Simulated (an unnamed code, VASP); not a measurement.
In8As8: PBEsol and r²SCAN

The system is a slab of composition In8As8. A relaxation of the atoms at the r²SCAN level (16 atoms, 4×4×1 k mesh) needed 5.0 min in the unnamed code, on 4 threads of an Intel Xeon 6975P-C (Granite Rapids).

Starting cell: 16 atoms, edges of 7.074, 7.470 and 20.469 Å, angles of 90°. Relaxation of the atoms, computed with the unnamed code. Further output: fields on a grid. Settings: plane waves to 500 eV with PAW (an earlier set); a 4×4×1 k mesh; no spin polarisation. r²SCAN took 5.0 min on 4 threads of an Intel Xeon 6975P-C (Granite Rapids). Result: gap 1.40 eV.

Another structure of this composition: 16 atoms, edges of 7.049, 7.444 and 20.447 Å, angles of 90°. Single point with forces and stress, run with VASP 6.6.1. Settings: plane waves to 400 eV with PAW (As, In_d); a 4×4×1 k mesh; no spin polarisation; PBEsol. Result: gap 1.08 eV, largest force 0.023 eV/Å.

The r²SCAN run was launched with:
    dft run input.yaml --threads 4 --pin off --max-ram 11264MiB --backend cpu --events-out ev --progress --plain --runs-dir out

Each time is the wall time of a single run on a host shared with other jobs, which makes it rough. The unnamed code was a development build of December 2026, and later builds may differ in speed. Gaps lie between the cell's highest filled and lowest empty level on the k mesh. Results belong to these settings; their convergence is not shown here.
